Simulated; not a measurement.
C6H4NP at 3 levels of theory: results, times and hardware

C6H4NP (SMILES N#Cc1cccpc1) has 12 atoms, and is taken here as neutral and with spin multiplicity 1. A run at the CCSD(T)/def2-SVP level (136 basis functions) finished in 40 s, on 2 threads of an Arm Neoverse V2. Every run below took under a minute.

Neighbour distances: C–P 1.74 to 1.75 Å, C–N 1.16 Å, C–C 1.39 to 1.44 Å, C–H 1.09 to 1.10 Å. Single points, computed with an electronic-structure code. Each run used 2 threads of an Arm Neoverse V2.

Method   Basis                       Energy (hartree)  Correlation energy (hartree)  Wall time  Notes
MP2      def2-TZVPP (315 functions)  −626.07126        −1.26091                      17 s       12 frozen orbitals
CCSD(T)  def2-SVP (136 functions)    −625.50099        −1.12556                      40 s       12 frozen orbitals

No ratio is drawn from the two times, since the runs differ in settings.

Another geometry was used too. Neighbour distances: C–P 1.73 to 1.74 Å, C–N 1.15 Å, C–C 1.38 to 1.42 Å, C–H 1.08 Å. Single point, computed with an electronic-structure code. Settings: def2-SVP (136 functions); no search from other starts. r²SCAN-D4 took 3.3 s on 2 threads of an Arm Neoverse V2. Result: energy −626.61093 hartree, HOMO–LUMO gap 4.18 eV.

The CCSD(T)/def2-SVP run was launched with:
    dft run input.yaml --threads 2 --pin off --max-ram 5220MiB --events-out events.jsonl --progress --plain --runs-dir runs

Times are wall-clock times, each measured once on a shared host, where other jobs can slow it. The program was a development build of December 2026, and later builds may differ in speed. Unless noted, its times include a search for a lower state from other starts. Results belong to these settings; their convergence is not shown here.
